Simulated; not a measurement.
# What PBE and CCSD(T) cost for C2H4FNO

C2H4FNO (SMILES NC1OC1F) has 9 atoms, and is taken here as neutral and with spin multiplicity 1. A run at the CCSD(T)/def2-SVP level (90 basis functions) needed 6.0 s, on 2 threads of an Arm Neoverse V2. Every run below took under a minute.

Neighbour distances at the start include: C–F 1.41 Å, C–O 1.38 to 1.44 Å, C–N 1.46 Å, C–C 1.43 Å. Geometry optimisations, run with an electronic-structure code.

| Method | Basis | Energy (hartree) | Dipole (D) | Wall time | Hardware |
| --- | --- | --- | --- | --- | --- |
| PBE-D4 | cc-pVDZ (90 functions) | −308.08349 | 1.45 | 14 s | 1 thread, Intel Xeon 6975P-C (Granite Rapids) |
| PBE0-D4 | def2-SVPD (138 functions) | −307.86983 | 1.70 | 19 s | 2 threads, Intel Xeon Platinum 8488C (Sapphire Rapids) |

No ratio is drawn from the two times, since the runs differ in hardware and settings.

Another geometry was used too. Neighbour distances include: C–F 1.37 Å, C–O 1.37 to 1.49 Å, C–N 1.40 Å, C–C 1.46 Å. Single points, computed with an electronic-structure code. Hardware for each run: 2 threads of an Arm Neoverse V2.

| Method | Basis | Energy (hartree) | Correlation energy (hartree) | Wall time | Notes |
| --- | --- | --- | --- | --- | --- |
| MP2 | def2-TZVPP (211 functions) | −307.91869 | −1.02267 | 3.3 s | 5 frozen orbitals |
| CCSD(T) | def2-SVP (90 functions) | −307.38280 | −0.85769 | 6.0 s | 5 frozen orbitals |

No ratio is drawn from the two times, since the runs differ in settings.

Another geometry was used too. Neighbour distances include: C–F 1.36 Å, C–O 1.37 to 1.44 Å, C–N 1.40 Å, C–C 1.46 Å. Single point, computed with an electronic-structure code. Settings: def2-SVP (90 functions); no search from other starts. r²SCAN-D4 took 1.4 s on 2 threads of an Arm Neoverse V2. Result: energy −308.00610 hartree, HOMO–LUMO gap 8.00 eV.

The CCSD(T)/def2-SVP run was launched with `dft run input.yaml --threads 2 --pin off --max-ram 5220MiB --events-out events.jsonl --progress --plain --runs-dir runs`.

Times are wall-clock times, each measured once on a host shared with other jobs, which makes it rough. The times of the program are those of a development build of December 2026. Unless noted, its times include a search for a lower state from other starts. Results belong to these settings; their convergence is not shown here.
